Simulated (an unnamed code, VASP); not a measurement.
# YbS: PBE and r²SCAN

The system is a crystal of composition YbS. A relaxation of cell and atoms at the r²SCAN level (2 atoms, 12×12×12 k mesh) finished in 51 s in the unnamed code, on 1 thread of an Arm Neoverse V1.

Starting cell: 2 atoms, space group Pm-3m, edges of 3.299 Å, angles of 90°, 17.96 Å³ per atom. Relaxation of cell and atoms, computed with the unnamed code. Settings: plane waves to 500 eV with PAW; a 12×12×12 k mesh; no spin polarisation. r²SCAN took 51 s on 1 thread of an Arm Neoverse V1. Result: relaxed volume 20.30 Å³/atom, no gap.

Starting cell: 2 atoms, space group Pm-3m, edges of 3.440 Å, angles of 90°, 20.36 Å³ per atom. Relaxation of cell and atoms, run with VASP 6.6.1. Settings: plane waves to 600 eV with PAW (S, Yb); a 7×7×7 k mesh; no spin polarisation; PBE. Result: relaxed volume 20.50 Å³/atom, no gap.

The r²SCAN run was launched with `dft run input.yaml --threads 1 --pin off --max-ram 3072MiB --backend cpu --events-out ev --progress --plain --runs-dir out`.

Each time is the wall time of a single run on a host shared with other jobs, which makes it rough. The unnamed code was a development build of December 2026, and later builds may differ in speed. Results belong to these settings; their convergence is not shown here.
